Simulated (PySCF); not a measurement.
What BLYP and PBE0 cost for C4H3N2

C4H3N2 (SMILES [c-]1ccncn1) has 9 atoms, and is taken here with a charge of −1 and with spin multiplicity 1. A run at the PBE0-D3(BJ)/ma-def2-TZVP level (228 basis functions) needed 10 s in PySCF, on 1 thread of an Intel Xeon at 2.8 GHz. Every run below took under a minute.

Neighbour distances: C–N 1.33 to 1.38 Å, C–C 1.39 to 1.43 Å, C–H 1.10 Å. Single points, computed with PySCF 2.14.0 (with in-house routines). Settings: ma-def2-TZVP (228 functions); density fitting. Each one ran with 1 thread of an Intel Xeon at 2.8 GHz.

Method       Energy (hartree)  HOMO–LUMO gap (eV)  Wall time
BLYP-D3(BJ)  −263.72257        1.34                26 s
OPBE         −263.66251        1.16                25 s
LC-ωPBE      −263.58330        6.61                24 s
PBE0-D3(BJ)  −263.47867        3.02                10 s

At the same numerical settings on the same kind of machine, PBE0-D3(BJ) took about 0.41 times as long as BLYP-D3(BJ). A ratio under one can come from fewer iterations or a quieter host. The highest filled level lies above zero in at least one run, where the extra charge is then held only by the finite basis.

Times are wall-clock times, each measured once on a host shared with other jobs, which makes it rough. Results belong to these settings; their convergence is not shown here.
